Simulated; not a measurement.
# The cost of calculations on CH2OS

CH2OS (SMILES S.[C-]#[O+]) has 5 atoms, and is taken here as neutral and with spin multiplicity 1. A run at the CCSD(T)/def2-TZVPPD level (162 basis functions) needed 26 s, on 2 threads of an AMD EPYC 7R43 (Zen 3). Every run below took under a minute.

Neighbour distances: C–O 1.12 Å, S–H 1.34 Å. No bond of normal length joins H2S and CO, which come within 3.05 Å. Single points, computed with an electronic-structure code. Each one ran with 2 threads of an AMD EPYC 7R43 (Zen 3).

| Method | Basis | Energy (hartree) | Correlation energy (hartree) | HOMO–LUMO gap (eV) | Wall time | Notes |
| --- | --- | --- | --- | --- | --- | --- |
| BLYP-D4 | def2-TZVPPD (162 functions) | −512.75360 | – | – | 1.7 s |  |
| PBE-D4 | def2-TZVPPD (162 functions) | −512.46640 | – | – | 1.7 s |  |
| B97M-V | def2-TZVPPD (162 functions) | −512.64449 | – | – | 6.0 s |  |
| r²SCAN-D4 | def2-TZVPPD (162 functions) | −512.67535 | – | – | 3.2 s |  |
| B3LYP-D4 | def2-TZVPPD (162 functions) | −512.79358 | – | – | 4.0 s |  |
| PBE0-D4 | def2-TZVPPD (162 functions) | −512.49704 | – | 6.88 | 2.4 s |  |
| ωB97M-V | def2-TZVPPD (162 functions) | −512.71504 | – | – | 6.5 s |  |
| B2PLYP | def2-TZVPPD (162 functions) | −512.56608 | – | – | 4.4 s | 7 frozen orbitals |
| MP2 | def2-QZVPPD (274 functions) | −512.09835 | −0.58862 | – | 12 s | 7 frozen orbitals |
| CCSD(T) | def2-TZVPPD (162 functions) | −512.09471 | −0.60073 | – | 26 s | 7 frozen orbitals |

With matching settings and hardware, ωB97M-V/def2-TZVPPD took about 3.8 times as long as PBE-D4/def2-TZVPPD, B2PLYP/def2-TZVPPD about 2.6 times and CCSD(T)/def2-TZVPPD about 15 times. No ratio to PBE-D4/def2-TZVPPD is drawn for MP2/def2-QZVPPD, since the runs differ in settings.

The CCSD(T)/def2-TZVPPD run was launched with `dft run in.yaml --threads 2 --pin off --events-out ev --progress --plain --max-ram 5222MiB`.

Each time is the wall time of a single run on a shared host, where other jobs can slow it. The program was a development build of December 2026, and later builds may differ in speed. Unless noted, its times include a search for a lower state from other starts. Results belong to these settings; their convergence is not shown here.
